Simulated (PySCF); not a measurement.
# What mPW1PW91 and PBE0 cost for C2H12GaNSi2

C2H12GaNSi2 (SMILES CC[SiH2][N]([SiH3])[GaH2]) has 18 atoms, and is taken here as neutral and with spin multiplicity 1. An NMR calculation at the PBE0/pcSseg-1 level (200 basis functions) finished in 29 s in PySCF, on 1 thread of an Arm Neoverse V2. Every run below took under a minute.

Neighbour distances include: Ga–N 1.86 Å, Si–N 1.74 Å, Si–C 1.91 Å, C–C 1.52 Å. NMR calculations with field gradients, computed with PySCF 2.14.0 (with in-house routines). Settings: pcSseg-1 (200 functions); density fitting. Each run used 1 thread of an Arm Neoverse V2.

| Method | Mean C shielding (ppm) | Mean H shielding (ppm) | HOMO–LUMO gap (eV) | Wall time |
| --- | --- | --- | --- | --- |
| PBE0 | 176.6 | 28.21 | 6.24 | 29 s |
| mPW1PW91 | 175.7 | 28.29 | 6.29 | 28 s |

No cost ratio is given, since the runs differ in settings.

Times are wall-clock times, each measured once on a host shared with other jobs, which makes it rough. Results belong to these settings; their convergence is not shown here.
